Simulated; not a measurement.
# What PBE and CCSD(T) cost for SiH2SI

SiH2SI (SMILES [SH+]=[SiH]I) has 5 atoms, and is taken here with a charge of +1 and with spin multiplicity 1. A run at the CCSD(T)/def2-TZVPP level (162 basis functions) needed 73 s, on 4 threads of an Intel Xeon 6975P-C (Granite Rapids). Every run below took under five minutes.

Neighbour distances: Si–I 2.47 Å, Si–S 2.11 Å, S–H 1.41 Å, Si–H 1.46 Å. The geometry need not be a minimum. Single points with forces, computed with an electronic-structure code. Settings: def2-TZVPP (162 functions); core potential. Each one ran with 4 threads of an Intel Xeon 6975P-C (Granite Rapids).

| Method | Energy (hartree) | Correlation energy (hartree) | HOMO–LUMO gap (eV) | Wall time | Notes |
| --- | --- | --- | --- | --- | --- |
| PBE-D4 | −986.04964 | – | – | 0.70 s |  |
| B97M-V | −986.18091 | – | – | 2.3 s |  |
| r²SCAN-D4 | −986.43554 | – | – | 1.3 s |  |
| CAM-B3LYP-D4 | −986.38674 | – | – | 1.3 s |  |
| PBE0-D4 | −986.12757 | – | 4.77 | 1.2 s |  |
| ωB97M-V | −986.30623 | – | – | 2.5 s |  |
| CCSD(T) | −984.87921 | −0.79353 | – | 73 s | 14 frozen orbitals |

With matching settings and hardware, ωB97M-V took about 1.1 times as long as B97M-V, and CCSD(T) about 32 times.

The CCSD(T) run was launched with `dft run in.yaml --threads 4 --pin off --events-out ev --progress --plain --max-ram 5222MiB`.

Times are wall-clock times, each measured once on a host shared with other jobs, which makes it rough. The times of the program are those of a development build of December 2026. Unless noted, its times include a search for a lower state from other starts. Results belong to these settings; their convergence is not shown here.
